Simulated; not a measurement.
# What r²SCAN and PBE0 cost for GeSiNH5F

GeSiNH5F (SMILES F[SiH2][NH2+][GeH]) has 9 atoms, and is taken here with a charge of +1 and with spin multiplicity 3, which need not be its ground state. A run at the PBE0/def2-TZVPD level (219 basis functions) finished in 9.9 s, on 2 threads of an Intel Xeon Platinum 8488C (Sapphire Rapids). Every run below took under a minute.

Neighbour distances include: Ge–N 2.22 Å, Si–F 1.67 Å, Si–N 1.82 Å, Ge–H 1.60 Å. Single point, computed with an electronic-structure code. Settings: def2-TZVPD (219 functions); unrestricted. PBE0 took 9.9 s on 2 threads of an Intel Xeon Platinum 8488C (Sapphire Rapids). Result: energy −2523.34541 hartree.

Another geometry was used too. Neighbour distances include: Ge–N 2.19 Å, Si–F 1.64 Å, Si–N 1.82 Å, Ge–H 1.61 Å. Single point, computed with an electronic-structure code. Settings: def2-SVP (103 functions); unrestricted; no search from other starts. r²SCAN-D4 took 2.5 s on 2 threads of an Intel Xeon Platinum 8488C (Sapphire Rapids). Result: energy −2523.23274 hartree.

The PBE0/def2-TZVPD run was launched with `dft run input.yaml --threads 2 --pin off --max-ram 4350MiB --events-out events.jsonl --progress --plain --runs-dir runs`.

Times are wall-clock times, each measured once on a host shared with other jobs, which makes it rough. The program was a development build of December 2026, and later builds may differ in speed. Unless noted, its times include a search for a lower state from other starts. Results belong to these settings; their convergence is not shown here.
